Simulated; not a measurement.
# Ta10N12 at 2 levels of theory: results, times and hardware

The system is a slab of composition Ta10N12. A relaxation of the atoms at the r²SCAN level (22 atoms, 9×9×1 k mesh) finished in 2.8 min, on 2 threads of an AMD EPYC 9R45 (Zen 5). Every run below took under five minutes.

Starting cell: 22 atoms, edges of 5.200, 5.200 and 23.731 Å, angles of 90°, 90° and 120°. Relaxation of the atoms, computed with an electronic-structure code. Settings: plane waves to 500 eV with PAW; a 9×9×1 k mesh; no spin polarisation. r²SCAN took 2.8 min on 2 threads of an AMD EPYC 9R45 (Zen 5). Result: no gap.

Another structure of this composition, at the start: 22 atoms, edges of 5.205, 5.205 and 23.711 Å, angles of 90°, 90° and 120°. Relaxation of the atoms, run with an electronic-structure code. Further output: fields on a grid. Settings: plane waves to 420 eV with PAW; a 9×9×1 k mesh; no spin polarisation. PBEsol took 3.9 min on 2 threads of an Intel Xeon 6975P-C (Granite Rapids). Result: no gap.

The r²SCAN run was launched with `dft run input.yaml --threads 2 --pin off --max-ram 5120MiB --backend cpu --events-out ev --progress --plain --runs-dir out`.

Times are wall-clock times, each measured once on a shared host, where other jobs can slow it. The times of the program are those of a development build of December 2026. The results hold for the settings shown, and need not be converged.
